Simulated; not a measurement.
# The cost of calculations on CH6AsCl2Ga

CH6AsCl2Ga (SMILES [CH3][Ga-]([Cl])([Cl])[AsH3+]) has 11 atoms, and is taken here as neutral and with spin multiplicity 1. A run at the CCSD(T)/def2-SVP level (144 basis functions) finished in 23 s, on 4 threads of an Arm Neoverse V2. Every run below took under a minute.

Neighbour distances include: Ga–As 2.65 Å, Ga–Cl 2.18 Å, Ga–C 1.95 Å, As–H 1.50 to 1.51 Å. Single points, run with an electronic-structure code. Each run used 4 threads of an Arm Neoverse V2.

| Method | Basis | Energy (hartree) | Correlation energy (hartree) | HOMO–LUMO gap (eV) | Dipole (D) | Wall time | Notes |
| --- | --- | --- | --- | --- | --- | --- | --- |
| LDA | def2-TZVPP (295 functions) | −5113.30927 | – | 5.32 | – | 1.9 s |  |
| revPBE-D4 | def2-TZVPP (295 functions) | −5122.53286 | – | 5.43 | – | 3.0 s |  |
| B97M-V | def2-TZVPP (295 functions) | −5121.99495 | – | 5.98 | – | 13 s |  |
| r²SCAN-D4 | def2-TZVPP (295 functions) | −5122.91062 | – | 5.98 | 4.93 | 7.5 s | also forces |
| BHLYP-D4 | def2-TZVPP (295 functions) | −5122.95890 | – | 9.53 | – | 7.5 s |  |
| HSE06-D4 | def2-TZVPP (295 functions) | −5122.12454 | – | 6.76 | – | 8.0 s |  |
| PBE0-D4 | def2-TZVPP (295 functions) | −5122.14216 | – | 7.53 | – | 7.0 s |  |
| PBE-QIDH | def2-TZVPP (295 functions) | −5121.30755 | – | – | – | 11 s | 29 frozen orbitals |
| MP2 | def2-TZVPP (295 functions) | −5119.05087 | −1.07179 | – | – | 6.5 s | 29 frozen orbitals |
| RPA@PBE | def2-TZVPP (295 functions) | −5119.62576 | −1.73531 | – | – | 8.0 s | 29 frozen orbitals |
| CCSD(T) | def2-SVP (144 functions) | −5118.03246 | −0.94027 | – | – | 23 s | 29 frozen orbitals |

On like hardware and at like settings, PBE-QIDH/def2-TZVPP took about 5.7 times as long as LDA/def2-TZVPP, MP2/def2-TZVPP about 3.5 times and RPA@PBE/def2-TZVPP about 4.3 times. No ratio to LDA/def2-TZVPP is drawn for r²SCAN-D4/def2-TZVPP or CCSD(T)/def2-SVP, since the runs differ in settings.

The CCSD(T)/def2-SVP run was launched with `dft run in.yaml --threads 4 --pin off --events-out ev --progress --plain --max-ram 11315MiB`.

Times are wall-clock times, each measured once on a host shared with other jobs, which makes it rough. The program was a development build of December 2026, and later builds may differ in speed. Unless noted, its times include a search for a lower state from other starts. The results hold for the settings shown, and need not be converged.
